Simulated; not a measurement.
# What PBE and CCSD(T) cost for CaSi3

CaSi3 has 4 atoms, and is taken here as neutral and with spin multiplicity 1. A run at the CCSD(T)/def2-TZVPPD level (180 basis functions) needed 29 s, on 4 threads of an Arm Neoverse V1, building on an earlier run. Every run below took under a minute.

Neighbour distances: Ca–Si 2.86 Å, Si–Si 2.28 to 2.36 Å. Single points, run with an electronic-structure code. Settings: no search from other starts; started from an earlier run. Hardware for each run: 4 threads of an Arm Neoverse V1.
- PBE-D4 (def2-TZVPD, 165 functions): 2.4 s; energy −1545.39327 hartree, HOMO–LUMO gap 0.81 eV
- r²SCAN-D4 (def2-TZVPD, 165 functions): 4.8 s; energy −1545.91701 hartree, HOMO–LUMO gap 0.99 eV
- PBE0-D4 (def2-TZVPD, 165 functions): 3.1 s; energy −1545.49872 hartree, HOMO–LUMO gap 1.81 eV
- CCSD(T) (def2-TZVPPD, 180 functions; 20 frozen orbitals): 29 s; energy −1544.09152 hartree, correlation energy −0.61113 hartree

No ratio to PBE-D4/def2-TZVPD is drawn for r²SCAN-D4/def2-TZVPD, PBE0-D4/def2-TZVPD or CCSD(T)/def2-TZVPPD, because of different settings or a start from an earlier run.

The CCSD(T)/def2-TZVPPD run was launched with `dft run in.yaml --threads 4 --pin off --events-out ev --progress --plain --max-ram 3916MiB`.

Times are wall-clock times, each measured once on a host shared with other jobs, which makes it rough. The program was a development build of December 2026, and later builds may differ in speed. Results belong to these settings; their convergence is not shown here.
